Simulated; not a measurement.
# C5H10SSi at 3 levels of theory: results, times and hardware

C5H10SSi (SMILES CC#C[SiH](C)SC) has 17 atoms, and is taken here as neutral and with spin multiplicity 1. A run at the CCSD(T)/def2-SVP level (156 basis functions) finished in 38 s, on 4 threads of an Arm Neoverse V1. Every run below took under a minute.

Neighbour distances include: Si–S 2.16 Å, C–S 1.84 Å, Si–C 1.84 to 1.88 Å, C–C 1.23 to 1.45 Å. Single points, computed with an electronic-structure code. Each run used 4 threads of an Arm Neoverse V1.
- MP2 (def2-TZVPP, 379 functions; 15 frozen orbitals): 12 s; energy −882.84738 hartree, correlation energy −1.12780 hartree
- CCSD(T) (def2-SVP, 156 functions; 15 frozen orbitals): 38 s; energy −882.28384 hartree, correlation energy −1.02251 hartree

No cost ratio is given, since the runs differ in settings.

Another geometry was used too. Neighbour distances include: Si–S 2.17 Å, C–S 1.82 Å, Si–C 1.85 to 1.90 Å, C–C 1.21 to 1.44 Å. Single point, run with an electronic-structure code. Settings: def2-SVP (156 functions); no search from other starts. r²SCAN-D4 took 2.4 s on 4 threads of an Arm Neoverse V1. Result: energy −883.68834 hartree.

The CCSD(T)/def2-SVP run was launched with `dft run input.yaml --threads 4 --pin off --max-ram 7830MiB --events-out events.jsonl --progress --plain --runs-dir runs`.

Times are wall-clock times, each measured once on a host shared with other jobs, which makes it rough. The program was a development build of December 2026, and later builds may differ in speed. Unless noted, its times include a search for a lower state from other starts. The results hold for the settings shown, and need not be converged.
